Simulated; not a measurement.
# What r²SCAN and CCSD(T) cost for C5H9FO

C5H9FO (SMILES COC1CC(F)C1) has 16 atoms, and is taken here as neutral and with spin multiplicity 1. A run at the CCSD(T)/def2-SVP level (143 basis functions) finished in 82 s, on 2 threads of an Arm Neoverse V1. Every run below took under five minutes.

Neighbour distances: C–F 1.38 Å, C–O 1.40 Å, C–C 1.54 to 1.56 Å, C–H 1.10 to 1.11 Å. Single points, run with an electronic-structure code. Each run used 2 threads of an Arm Neoverse V1.

| Method | Basis | Energy (hartree) | Correlation energy (hartree) | Wall time | Notes |
| --- | --- | --- | --- | --- | --- |
| MP2 | def2-TZVPP (343 functions) | −370.31215 | −1.32945 | 19 s | 7 frozen orbitals |
| CCSD(T) | def2-SVP (143 functions) | −369.70880 | −1.15578 | 82 s | 7 frozen orbitals |

No cost ratio is given, since the runs differ in settings.

Another geometry was used too. Neighbour distances: C–F 1.37 Å, C–O 1.40 to 1.41 Å, C–C 1.53 to 1.55 Å, C–H 1.09 to 1.10 Å. Single point, run with an electronic-structure code. Settings: def2-SVP (143 functions); no search from other starts. r²SCAN-D4 took 3.9 s on 2 threads of an Arm Neoverse V1. Result: energy −370.48976 hartree, HOMO–LUMO gap 7.22 eV.

The CCSD(T)/def2-SVP run was launched with `dft run input.yaml --threads 2 --pin off --max-ram 5220MiB --events-out events.jsonl --progress --plain --runs-dir runs`.

Each time is the wall time of a single run on a host shared with other jobs, which makes it rough. The times of the program are those of a development build of December 2026. Unless noted, its times include a search for a lower state from other starts. Results belong to these settings; their convergence is not shown here.
